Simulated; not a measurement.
The cost of calculations on Cu2O

Cu2O has 3 atoms, and is taken here as neutral and with spin multiplicity 1. A run at the CCSD(T)/def2-TZVPD level (136 basis functions) needed 9.0 s, on 2 threads of an Arm Neoverse V1, building on an earlier run. Every run below took under ten seconds.

Neighbour distances: Cu–Cu 2.45 Å, Cu–O 1.76 Å. Single points, computed with an electronic-structure code. Settings: no search from other starts; started from an earlier run. Each one ran with 2 threads of an Arm Neoverse V1.

Method      Basis                       Energy (hartree)  Correlation energy (hartree)  HOMO–LUMO gap (eV)  Dipole (D)  Wall time  Notes
BLYP-D4     def2-TZVP (121 functions)   −3356.48700       –                             1.14                –           1.9 s
PBE-D4      def2-TZVP (121 functions)   −3355.72945       –                             1.18                3.60        2.2 s      also forces
r²SCAN-D4   def2-TZVP (121 functions)   −3356.21726       –                             1.56                –           3.7 s
HF          def2-TZVP (121 functions)   −3352.68189       –                             9.20                –           1.5 s
BHLYP-D4    def2-TZVP (121 functions)   −3356.09396       –                             5.65                –           2.6 s
LC-ωPBE     def2-TZVP (121 functions)   −3355.79421       –                             8.27                –           2.3 s
r²SCAN0-D4  def2-TZVP (121 functions)   −3356.08038       –                             3.88                –           4.8 s
B2PLYP      def2-TZVP (121 functions)   −3355.63147       –                             –                   –           4.4 s      19 frozen orbitals
MP2         def2-TZVP (121 functions)   −3353.83602       −1.15413                      –                   –           2.4 s      19 frozen orbitals
RPA@PBE     def2-TZVP (121 functions)   −3354.02485       −1.45636                      –                   –           3.6 s      19 frozen orbitals
CCSD(T)     def2-TZVPD (136 functions)  −3353.75090       −1.06369                      –                   –           9.0 s      19 frozen orbitals

No ratio to PBE-D4/def2-TZVP is drawn for the higher levels, since the runs differ in settings. The T1 diagnostic reaches 0.047, so coupled cluster is less dependable here than usual.

The CCSD(T)/def2-TZVPD run was launched with:
    dft run in.yaml --threads 2 --pin off --events-out ev --progress --plain --max-ram 4352MiB

Each time is the wall time of a single run on a shared host, where other jobs can slow it. The program was a development build of December 2026, and later builds may differ in speed. Results belong to these settings; their convergence is not shown here.
